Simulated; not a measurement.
# The cost of calculations on GaAlSbNH4

GaAlSbNH4 has 8 atoms, and is taken here as neutral and with spin multiplicity 1. A run at the r²SCAN-D4/def2-SVP level (110 basis functions) finished in 3.6 s, on 2 threads of an Arm Neoverse V2. Every run below took under ten seconds.

Neighbour distances include: Sb–N 2.02 Å, Ga–Al 2.64 Å, Al–N 1.79 Å, Al–H 1.66 to 1.68 Å. Single points, run with an electronic-structure code. Each run used 2 threads of an Arm Neoverse V2.

| Method | Basis | Energy (hartree) | HOMO–LUMO gap (eV) | Wall time | Notes |
| --- | --- | --- | --- | --- | --- |
| r²SCAN-D4 | def2-SVP (110 functions) | −2464.31532 | 0.07 | 3.6 s | no search from other starts; core potential |
| HF | STO-3G (63 functions) | −8447.15312 | – | 5.1 s |  |

No ratio is drawn from the two times, since the runs differ in settings.

The r²SCAN-D4/def2-SVP run was launched with `dft run input.yaml --threads 2 --pin off --max-ram 4350MiB --events-out events.jsonl --progress --plain --runs-dir runs`.

Times are wall-clock times, each measured once on a host shared with other jobs, which makes it rough. The program was a development build of December 2026, and later builds may differ in speed. Unless noted, its times include a search for a lower state from other starts. The results hold for the settings shown, and need not be converged.
